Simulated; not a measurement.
C2H10N3Y: results and run times by method

C2H10N3Y has 16 atoms, and is taken here as neutral and with spin multiplicity 1. A run at the r²SCAN-D4/def2-SVP level (151 basis functions) took 4.5 s, on 2 threads of an Arm Neoverse V2. Every run below took under ten seconds.

Neighbour distances include: Y–N 2.16 Å, Y–C 2.96 to 3.12 Å, C–N 1.46 Å, Y–H 2.64 Å. Single points, computed with an electronic-structure code. Hardware for each run: 2 threads of an Arm Neoverse V2.

Method     Basis                     Energy (hartree)  HOMO–LUMO gap (eV)  Wall time  Notes
r²SCAN-D4  def2-SVP (151 functions)  −284.54134        2.42                4.5 s      no search from other starts; core potential
HF         STO-3G (62 functions)     −3539.37847       –                   0.66 s

No cost ratio is given, since the runs differ in settings.

The r²SCAN-D4/def2-SVP run was launched with:
    dft run input.yaml --threads 2 --pin off --max-ram 6090MiB --events-out events.jsonl --progress --plain --runs-dir runs

Times are wall-clock times, each measured once on a host shared with other jobs, which makes it rough. The program was a development build of December 2026, and later builds may differ in speed. Unless noted, its times include a search for a lower state from other starts. Results belong to these settings; their convergence is not shown here.
